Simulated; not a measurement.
# Timings for CH4OZn: HF and r²SCAN

CH4OZn (SMILES C=[O+][ZnH2-]) has 7 atoms, and is taken here as neutral and with spin multiplicity 1. A run at the r²SCAN-D4/def2-SVP level (79 basis functions) needed 2.1 s, on 1 thread of an Arm Neoverse V1.

Neighbour distances: Zn–O 2.10 Å, C–O 1.21 Å, Zn–H 1.50 Å, C–H 1.10 Å. Single points, run with an electronic-structure code. Hardware for each run: 1 thread of an Arm Neoverse V1.
- r²SCAN-D4 (def2-SVP, 79 functions; no search from other starts): 2.1 s; energy −1894.63845 hartree
- HF (STO-3G, 32 functions): 1.5 s; energy −1870.66514 hartree

No ratio is drawn from the two times, since the runs differ in settings.

The r²SCAN-D4/def2-SVP run was launched with `dft run input.yaml --threads 1 --pin off --max-ram 2610MiB --events-out events.jsonl --progress --plain --runs-dir runs`.

Each time is the wall time of a single run on a host shared with other jobs, which makes it rough. The program was a development build of December 2026, and later builds may differ in speed. Unless noted, its times include a search for a lower state from other starts. Results belong to these settings; their convergence is not shown here.
